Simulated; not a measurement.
# What PBE and CCSD(T) cost for LiZnHO

LiZnHO has 4 atoms, and is taken here as neutral and with spin multiplicity 1. A run at the CCSD(T)/def2-TZVPP level (128 basis functions) needed 11 s, on 2 threads of an Arm Neoverse V2. Every run below took under a minute.

Neighbour distances: Zn–O 2.19 Å, Li–Zn 2.65 Å, Li–O 1.66 Å, O–H 0.95 Å. Single points, computed with an electronic-structure code. Settings: def2-TZVPP (128 functions). Each run used 2 threads of an Arm Neoverse V2.

| Method | Energy (hartree) | Correlation energy (hartree) | HOMO–LUMO gap (eV) | Wall time | Notes |
| --- | --- | --- | --- | --- | --- |
| PBE-D4 | −1862.45375 | – | – | 1.1 s |  |
| r²SCAN-D4 | −1862.75978 | – | – | 2.4 s |  |
| B3LYP-D4 | −1862.88827 | – | – | 1.4 s |  |
| PBE0-D4 | −1862.46830 | – | 3.61 | 1.4 s |  |
| ωB97M-V | −1862.69091 | – | – | 4.4 s |  |
| CCSD(T) | −1861.54951 | −0.78190 | – | 11 s | 10 frozen orbitals |

On like hardware and at like settings, r²SCAN-D4 took about 2.3 times as long as PBE-D4, ωB97M-V about 4.2 times and CCSD(T) about 10 times.

The CCSD(T) run was launched with `dft run in.yaml --threads 2 --pin off --events-out ev --progress --plain --max-ram 4352MiB`.

Times are wall-clock times, each measured once on a shared host, where other jobs can slow it. The program was a development build of December 2026, and later builds may differ in speed. Unless noted, its times include a search for a lower state from other starts. The results hold for the settings shown, and need not be converged.
